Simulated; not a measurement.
# GeSe at 3 levels of theory: results, times and hardware

GeSe has 2 atoms, and is taken here with a charge of −1 and with spin multiplicity 2. A run at the CCSD(T)/def2-SVP level (64 basis functions) needed 6.0 s, on 1 thread of an Intel Xeon Platinum 8488C (Sapphire Rapids).

Neighbour distances: Ge–Se 2.13 Å. Single points, run with an electronic-structure code. Settings: def2-SVP (64 functions); unrestricted. Each run used 1 thread of an Intel Xeon Platinum 8488C (Sapphire Rapids).

| Method | Energy (hartree) | Correlation energy (hartree) | Wall time | Notes |
| --- | --- | --- | --- | --- |
| MP2 | −4475.12169 | −0.43143 | 2.9 s | 18 frozen orbitals |
| CCSD | −4475.12099 | −0.43073 | 5.1 s | 18 frozen orbitals |
| CCSD(T) | −4475.13548 | −0.44523 | 6.0 s | 18 frozen orbitals |

No ratio to MP2 is drawn for CCSD or CCSD(T), because of searches for a lower state. MP2 gives 97 % of the correlation energy of CCSD(T).

The CCSD(T) run was launched with `dft run input.yaml --threads 1 --pin off --max-ram 3480MiB --events-out events.jsonl --progress --plain --runs-dir runs`.

Each time is the wall time of a single run on a shared host, where other jobs can slow it. The times of the program are those of a development build of December 2026. Unless noted, its times include a search for a lower state from other starts. Results belong to these settings; their convergence is not shown here.
